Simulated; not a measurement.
# AlGeHF3: results and run times by method

AlGeHF3 (SMILES [F][GeH+][Al]([F])[F]) has 6 atoms, and is taken here with a charge of +1 and with spin multiplicity 1. A run at the CCSD(T)/def2-SVP level (97 basis functions) took 5.1 s, on 2 threads of an Intel Xeon 6975P-C (Granite Rapids).

Neighbour distances: Al–Ge 2.57 Å, Ge–F 1.72 Å, Al–F 1.63 Å, Ge–H 1.54 Å. Single points, run with an electronic-structure code. Each one ran with 2 threads of an Intel Xeon 6975P-C (Granite Rapids).

| Method | Basis | Energy (hartree) | Correlation energy (hartree) | HOMO–LUMO gap (eV) | Wall time | Notes |
| --- | --- | --- | --- | --- | --- | --- |
| PBE0 | def2-TZVPD (226 functions) | −2618.91791 | – | 5.87 | 6.6 s | also forces |
| MP2 | def2-TZVPP (197 functions) | −2617.26981 | −1.04018 | – | 2.9 s | 17 frozen orbitals |
| CCSD(T) | def2-SVP (97 functions) | −2616.32692 | −0.84277 | – | 5.1 s | 17 frozen orbitals |

No ratio to PBE0/def2-TZVPD is drawn for MP2/def2-TZVPP or CCSD(T)/def2-SVP, since the runs differ in settings.

Another geometry was used too. Neighbour distances: Al–Ge 2.60 Å, Ge–F 1.72 Å, Al–F 1.62 Å, Ge–H 1.58 Å. Single point, run with an electronic-structure code. Settings: def2-SVP (97 functions); no search from other starts. r²SCAN-D4 took 1.2 s on 2 threads of an Intel Xeon 6975P-C (Granite Rapids). Result: energy −2618.68578 hartree, HOMO–LUMO gap 3.93 eV.

The CCSD(T)/def2-SVP run was launched with `dft run input.yaml --threads 2 --pin off --max-ram 4350MiB --events-out events.jsonl --progress --plain --runs-dir runs`.

Each time is the wall time of a single run on a host shared with other jobs, which makes it rough. The times of the program are those of a development build of December 2026. Unless noted, its times include a search for a lower state from other starts. The results hold for the settings shown, and need not be converged.
